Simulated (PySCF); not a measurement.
# What CAM-B3LYP and PBE0 cost for C4H6O2

C4H6O2 (SMILES CC(O)=CC=O) has 12 atoms, and is taken here as neutral and with spin multiplicity 1. An NMR calculation at the PBE0/def2-SVP level (114 basis functions) needed 6.9 s in PySCF, on 1 thread of an Intel Xeon Platinum 8581C (Emerald Rapids).

Neighbour distances: C–O 1.23 to 1.32 Å, C–C 1.37 to 1.49 Å, O–H 1.00 Å, C–H 1.08 to 1.10 Å. NMR calculations, computed with PySCF 2.14.0 (with in-house routines). Settings: density fitting. Each one ran with 1 thread of an Intel Xeon Platinum 8581C (Emerald Rapids).
- CAM-B3LYP (pcSseg-1, 132 functions; continuum solvent, chloroform): 12 s; mean C shielding 52.0 ppm, mean H shielding 25.76 ppm, HOMO–LUMO gap 8.15 eV
- PBE0 (def2-SVP, 114 functions): 6.9 s; mean C shielding 74.3 ppm, mean H shielding 26.09 ppm, HOMO–LUMO gap 5.76 eV

No ratio is drawn from the two times, since the runs differ in settings.

Each time is the wall time of a single run on a shared host, where other jobs can slow it. The results hold for the settings shown, and need not be converged.
